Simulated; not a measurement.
AlSi2H3: results and run times by method

AlSi2H3 (SMILES [AlH]1[Si][SiH2]1) has 6 atoms, and is taken here as neutral and with spin multiplicity 1. A run at the CCSD(T)/def2-TZVP level (129 basis functions) finished in 11 s, on 1 thread of an Arm Neoverse V1. Every run below took under a minute.

Neighbour distances: Si–Si 2.24 Å, Al–Si 2.39 to 2.42 Å, Si–H 1.51 to 1.60 Å, Al–H 1.60 Å. Single points, run with an electronic-structure code. Each run used 1 thread of an Arm Neoverse V1.

Method   Basis                       Energy (hartree)  Correlation energy (hartree)  HOMO–LUMO gap (eV)  Dipole (D)  Wall time  Notes
PBE0     def2-TZVPD (156 functions)  −822.81298        –                             4.52                1.36        6.6 s      also forces
CCSD(T)  def2-TZVP (129 functions)   −821.82080        −0.36141                      –                   –           11 s       15 frozen orbitals

No ratio is drawn from the two times, since the runs differ in settings.

The CCSD(T)/def2-TZVP run was launched with:
    dft run input.yaml --threads 1 --pin off --max-ram 2610MiB --events-out events.jsonl --progress --plain --runs-dir runs

Times are wall-clock times, each measured once on a host shared with other jobs, which makes it rough. The program was a development build of December 2026, and later builds may differ in speed. Unless noted, its times include a search for a lower state from other starts. Results belong to these settings; their convergence is not shown here.
